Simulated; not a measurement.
ZrPH4OF3 at 2 levels of theory: results, times and hardware

ZrPH4OF3 has 10 atoms, and is taken here as neutral and with spin multiplicity 1. A geometry optimisation at the BHLYP/def2-SVP level (125 basis functions) needed 51 s, on 4 threads of an Intel Xeon Platinum 8259CL (Cascade Lake). Every run below took under a minute.

Neighbour distances at the start: Zr–F 1.89 to 1.90 Å, Zr–O 2.00 Å, P–H 1.42 Å, O–H 0.95 Å. No bond of normal length joins ZrHOF3 and PH3, which come within 2.22 Å. Geometry optimisation, computed with an electronic-structure code. Settings: def2-SVP (125 functions); core potential. BHLYP took 51 s on 4 threads of an Intel Xeon Platinum 8259CL (Cascade Lake). Result: energy −765.22439 hartree, dipole 2.69 D.

Neighbour distances at the start: Zr–F 1.90 to 1.91 Å, Zr–O 2.00 Å, P–H 1.41 to 1.42 Å, O–H 0.94 Å. No bond of normal length joins ZrHOF3 and PH3, which come within 2.22 Å. Geometry optimisation, computed with an electronic-structure code. Settings: def2-SVP (125 functions); core potential. HF took 28 s on 2 threads of an Arm Neoverse V1. Result: energy −762.67823 hartree, dipole 2.84 D.

The BHLYP run was launched with:
    dft run input.yaml --threads 4 --pin off --max-ram 5120MiB --backend cpu --events-out ev --progress --plain --runs-dir out

Each time is the wall time of a single run on a host shared with other jobs, which makes it rough. The program was a development build of December 2026, and later builds may differ in speed. Unless noted, its times include a search for a lower state from other starts. The results hold for the settings shown, and need not be converged.
